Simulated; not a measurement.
# What PBE and CCSD(T) cost for C3H6ClFSi

C3H6ClFSi (SMILES CC(Cl)=C(F)[SiH3]) has 12 atoms, and is taken here as neutral and with spin multiplicity 1. A run at the CCSD(T)/def2-TZVPP level (292 basis functions) took 4.7 s, on one NVIDIA H100 GPU and 2 threads of an AMD EPYC 7R13 (Zen 3). Every run below took under ten seconds.

Neighbour distances include: C–Cl 1.73 Å, Si–C 1.88 Å, C–F 1.36 Å, C–C 1.33 to 1.48 Å. Single points, computed with an electronic-structure code. Hardware for each run: one NVIDIA H100 GPU and 2 threads of an AMD EPYC 7R13 (Zen 3).

| Method | Basis | Energy (hartree) | Correlation energy (hartree) | HOMO–LUMO gap (eV) | Dipole (D) | Wall time | Notes |
| --- | --- | --- | --- | --- | --- | --- | --- |
| PBE-D4 | def2-TZVPP (292 functions) | −966.96478 | – | 4.49 | 0.91 | 2.2 s | also forces |
| r²SCAN-D4 | def2-TZVPP (292 functions) | −967.37915 | – | 4.87 | 0.93 | 2.6 s | also forces |
| PBE0-D4 | def2-TZVPP (292 functions) | −967.04147 | – | 6.60 | – | 2.1 s |  |
| ωB97M-V | def2-TZVPP (292 functions) | −967.41898 | – | 10.81 | 0.80 | 4.9 s | also forces |
| ωB97X-V | def2-TZVPP (292 functions) | −967.36597 | – | 11.05 | – | 2.5 s |  |
| B2PLYP | def2-TZVPP (292 functions) | −967.13200 | – | – | – | 2.7 s | 14 frozen orbitals |
| MP2 | def2-QZVPP (548 functions) | −966.21505 | −1.13891 | – | – | 4.0 s | 14 frozen orbitals |
| CCSD(T) | def2-TZVPP (292 functions) | −966.20025 | −1.15526 | – | – | 4.7 s | 14 frozen orbitals |

No ratio to PBE-D4/def2-TZVPP is drawn for the higher levels, because of different settings or a GPU on a shared host.

The CCSD(T)/def2-TZVPP run was launched with `dft run in.yaml --threads 2 --pin off --events-out ev --progress --plain --max-ram 22528MiB --backend cuda --devices 0, --max-vram 18GiB`.

Each time is the wall time of a single run on a shared host, where other jobs can slow it. Other jobs may have used the GPU too. The times of the program are those of a development build of December 2026. Unless noted, its times include a search for a lower state from other starts. Results belong to these settings; their convergence is not shown here.
